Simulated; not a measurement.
# How long does HSE06 take for W24S49?

The system is a supercell of composition W24S49 with a charge of −1 per cell. A run at the HSE06 level (73 atoms, 1×1×1 shifted k mesh) finished in 64 s, on one NVIDIA H100 GPU and 4 threads of an AMD EPYC 7R13 (Zen 3), building on an earlier run. Every run below took under five minutes.

Cell: 73 atoms, edges of 10.833, 10.833 and 12.165 Å, angles of 90°, 90° and 120°, 16.93 Å³ per atom. Single points with forces, computed with an electronic-structure code. Settings: spin-polarised; total moment held. Hardware for each run: one NVIDIA H100 GPU and 4 threads of an AMD EPYC 7R13 (Zen 3).

| Method | Basis | k mesh | Gap (eV) | Largest force (eV/Å) | Net moment (μB) | Wall time | Notes |
| --- | --- | --- | --- | --- | --- | --- | --- |
| PBE | PAW (an earlier set), 420 eV | 2×2×2 shifted | 0.29 | 0.105 | 1.00 | 22 s | started from an earlier run; also populations, field gradients and analysis of states |
| r²SCAN | PAW (an earlier set), 500 eV | 2×2×2 shifted | 0.54 | 0.335 | 1.00 | 12 s |  |
| HSE06 | PAW (an earlier set), 420 eV | 1×1×1 shifted | – | 0.571 | – | 64 s | started from an earlier run; also populations, field gradients and analysis of states |

No ratio to PBE is drawn for r²SCAN or HSE06, since the runs differ in settings. At one k point in this cell, the results of HSE06 may be off.

Times are wall-clock times, each measured once on a host shared with other jobs, which makes it rough. Other jobs may have used the GPU too. The program was a development build of December 2026, and later builds may differ in speed. With spin, its times can include a search for a lower state. Gaps lie between the cell's highest filled and lowest empty level on the k mesh. Results belong to these settings; their convergence is not shown here.
